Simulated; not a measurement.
# C2H8ClPSi: results and run times by method

C2H8ClPSi (SMILES C[Si](C)(P)Cl) has 13 atoms, and is taken here as neutral and with spin multiplicity 1. A run at the CCSD(T)/def2-TZVPP level (300 basis functions) took 2.7 min, on 4 threads of an Intel Xeon 6975P-C (Granite Rapids). Every run below took under five minutes.

Neighbour distances include: Si–Cl 2.07 Å, Si–P 2.25 Å, Si–C 1.86 Å, P–H 1.42 Å. Single points, computed with an electronic-structure code. Each one ran with 4 threads of an Intel Xeon 6975P-C (Granite Rapids).

| Method | Basis | Energy (hartree) | Correlation energy (hartree) | HOMO–LUMO gap (eV) | Dipole (D) | Wall time | Notes |
| --- | --- | --- | --- | --- | --- | --- | --- |
| BLYP-D4 | def2-TZVPP (300 functions) | −1172.18383 | – | 5.74 | – | 1.8 s |  |
| revPBE-D4 | def2-TZVPP (300 functions) | −1172.02404 | – | 5.80 | – | 1.8 s |  |
| B97M-V | def2-TZVPP (300 functions) | −1171.95463 | – | 6.29 | – | 6.5 s |  |
| r²SCAN-D4 | def2-TZVPP (300 functions) | −1172.09829 | – | 6.29 | 2.39 | 3.6 s | also forces |
| HSE06-D4 | def2-TZVPP (300 functions) | −1171.70822 | – | 7.02 | – | 3.5 s |  |
| PBE0-D4 | def2-TZVPP (300 functions) | −1171.73565 | – | 7.79 | – | 3.4 s |  |
| ωB97X-V | def2-TZVPP (300 functions) | −1172.03909 | – | 12.06 | – | 6.5 s |  |
| B2PLYP | def2-TZVPP (300 functions) | −1171.76933 | – | – | – | 5.5 s | 17 frozen orbitals |
| MP2 | def2-QZVPP (564 functions) | −1170.64445 | −0.89088 | – | – | 20 s | 17 frozen orbitals |
| RPA@PBE | def2-TZVPP (300 functions) | −1171.09085 | −1.43273 | – | – | 4.1 s | 17 frozen orbitals |
| CCSD(T) | def2-TZVPP (300 functions) | −1170.65361 | −0.93529 | – | – | 2.7 min | 17 frozen orbitals |

On like hardware and at like settings, B2PLYP/def2-TZVPP took about 3.1 times as long as BLYP-D4/def2-TZVPP, RPA@PBE/def2-TZVPP about 2.3 times and CCSD(T)/def2-TZVPP about 93 times. No ratio to BLYP-D4/def2-TZVPP is drawn for r²SCAN-D4/def2-TZVPP or MP2/def2-QZVPP, since the runs differ in settings.

The CCSD(T)/def2-TZVPP run was launched with `dft run in.yaml --threads 4 --pin off --events-out ev --progress --plain --max-ram 10444MiB`.

Each time is the wall time of a single run on a shared host, where other jobs can slow it. The program was a development build of December 2026, and later builds may differ in speed. Unless noted, its times include a search for a lower state from other starts. Results belong to these settings; their convergence is not shown here.
